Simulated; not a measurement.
How long does r²SCAN take for EuF3?

The system is a crystal of composition EuF3. A run at the r²SCAN level (16 atoms, 4×3×5 k mesh) finished in 13 min, on 4 threads of an Arm Neoverse V2.

Cell: 16 atoms, space group Pnma, edges of 6.616, 7.013 and 4.392 Å, angles of 90°, 12.74 Å³ per atom. Single points with forces, stress, populations and field gradients, run with an electronic-structure code. Settings: spin-polarised. Each one ran with 4 threads of an Arm Neoverse V2.

Method    Basis        k mesh  Gap (eV)  Pressure (GPa)  Largest force (eV/Å)  Net moment (μB)  Wall time  Notes
LDA+U     PAW, 420 eV  4×3×5   2.70      −7.0            0.356                 24.00            1.9 min    U = 6 eV on Eu; also fields on a grid
PBEsol+U  PAW, 420 eV  5×5×8   2.82      −1.7            0.361                 24.00            5.4 min    U = 6 eV on Eu; also fields on a grid
r²SCAN    PAW, 500 eV  4×3×5   0.76      −0.2            0.322                 24.00            13 min

No ratio to LDA+U is drawn for r²SCAN, since the runs differ in settings.

The r²SCAN run was launched with:
    dft run input.yaml --threads 4 --pin off --max-ram 10240MiB --backend cpu --events-out ev --progress --plain --runs-dir out

Times are wall-clock times, each measured once on a shared host, where other jobs can slow it. The times of the program are those of a development build of December 2026. With spin, its times can include a search for a lower state. Gaps are read on the k mesh, which can miss the band edges. The results hold for the settings shown, and need not be converged.
